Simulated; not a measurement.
How long does CCSD(T) take for Li2Al3?

Li2Al3 has 5 atoms, and is taken here as neutral and with spin multiplicity 2. A run at the CCSD(T)/def2-TZVPP level (164 basis functions) needed 68 s, on 2 threads of an Arm Neoverse V1, building on an earlier run. Every run below took under five minutes.

Neighbour distances: Al–Al 2.47 to 2.64 Å, Li–Al 2.69 to 2.78 Å. Single points, computed with an electronic-structure code. Settings: unrestricted; no search from other starts; started from an earlier run. Each one ran with 2 threads of an Arm Neoverse V1.

Method     Basis                       Energy (hartree)  Correlation energy (hartree)  Dipole (D)  Wall time  Notes
PBE-D4     def2-TZVP (139 functions)   −741.88181        –                             5.86        6.5 s      also forces
r²SCAN-D4  def2-TZVP (139 functions)   −742.22411        –                             –           16 s
B3LYP-D4   def2-TZVP (139 functions)   −742.38823        –                             –           7.0 s
LC-ωPBE    def2-TZVP (139 functions)   −741.98699        –                             –           15 s
PBE0-D4    def2-TZVP (139 functions)   −741.94451        –                             –           14 s
CCSD(T)    def2-TZVPP (164 functions)  −740.96550        −0.34879                      –           68 s       15 frozen orbitals

No ratio to PBE-D4/def2-TZVP is drawn for the higher levels, since the runs differ in settings. ⟨S²⟩ of the unrestricted determinant reaches 1.70, against 0.75 for a pure spin state. The T1 diagnostic reaches 0.098, so coupled cluster is less dependable here than usual.

The CCSD(T)/def2-TZVPP run was launched with:
    dft run in.yaml --threads 2 --pin off --events-out ev --progress --plain --max-ram 4352MiB

Times are wall-clock times, each measured once on a host shared with other jobs, which makes it rough. The times of the program are those of a development build of December 2026. The results hold for the settings shown, and need not be converged.
